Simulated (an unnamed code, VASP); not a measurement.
# Timings for HgICl: PBE, HSE06 and more

The system is a slab of composition HgICl. A run at the HSE06 level (3 atoms, 6×6×1 k mesh) took 2.5 min in the unnamed code, on 4 threads of an Arm Neoverse V2.

Cell: 3 atoms, edges of 4.001, 4.001 and 30.283 Å, angles of 90°, 90° and 120°. Single points with forces, stress and bands on a path, run with the unnamed code. Settings: no spin polarisation. Each run used 4 threads of an Arm Neoverse V2.

| Method | Basis | k mesh | Gap (eV) | Largest force (eV/Å) | Wall time | Notes |
| --- | --- | --- | --- | --- | --- | --- |
| PBE | PAW, 420 eV | 12×12×1 | 0.94 | 0.125 | 11 s |  |
| r²SCAN | PAW, 500 eV | 12×12×1 | 1.22 | 0.000 | 21 s | also fields on a grid |
| HF | PAW, 420 eV | 6×6×1 | 7.50 | 0.276 | 3.5 min |  |
| HSE06 | PAW, 420 eV | 6×6×1 | 1.74 | 0.134 | 2.5 min | also fields on a grid |
| PBE0 | PAW, 420 eV | 6×6×1 | 2.42 | 0.142 | 2.6 min |  |

No ratio to PBE is drawn for r²SCAN, HSE06 or PBE0, since the runs differ in settings.

The cell is the same as above. Single points with forces and stress, run with VASP 6.6.1. Settings: no spin polarisation.

| Method | Basis | k mesh | Gap (eV) | Largest force (eV/Å) | Notes |
| --- | --- | --- | --- | --- | --- |
| PBE | PAW (Cl, Hg, I), 400 eV | 12×12×1 | 0.93 | 0.151 | also fields on a grid |
| r²SCAN | PAW (Cl, Hg, I), 440 eV | 12×12×1 | 1.21 | 0.037 | also fields on a grid |
| PBE0 | PAW (Cl, Hg, I), 400 eV | 6×6×1 | 2.43 | 0.125 |  |

The starting cell is the same as above. Relaxation of the atoms and part of the cell, run with the unnamed code. Settings: plane waves to 420 eV with PAW; a 6×6×1 k mesh; no spin polarisation. HSE06 took 5.9 min on 4 threads of an Arm Neoverse V2. Result: gap 1.78 eV.

Another structure of this composition, at the start: 3 atoms, edges of 4.212, 4.212 and 29.833 Å, angles of 90°, 90° and 120°. Relaxations of the atoms and part of the cell, computed with the unnamed code. Settings: a 6×6×1 k mesh; no spin polarisation. Hardware for each run: 4 threads of an Arm Neoverse V2.

| Method | Basis | Gap (eV) | Wall time |
| --- | --- | --- | --- |
| LDA | PAW, 420 eV | 1.53 | 13 s |
| r²SCAN | PAW, 500 eV | 1.95 | 36 s |

No ratio is drawn from the two times, since the runs differ in settings.

The HSE06 (single point) run was launched with `dft run input.yaml --threads 4 --pin off --max-ram 5529MiB --backend cpu --events-out ev --progress --plain --runs-dir out`.

Times are wall-clock times, each measured once on a shared host, where other jobs can slow it. The unnamed code was a development build of December 2026, and later builds may differ in speed. Gaps lie between the cell's highest filled and lowest empty level on the k mesh. Results belong to these settings; their convergence is not shown here.
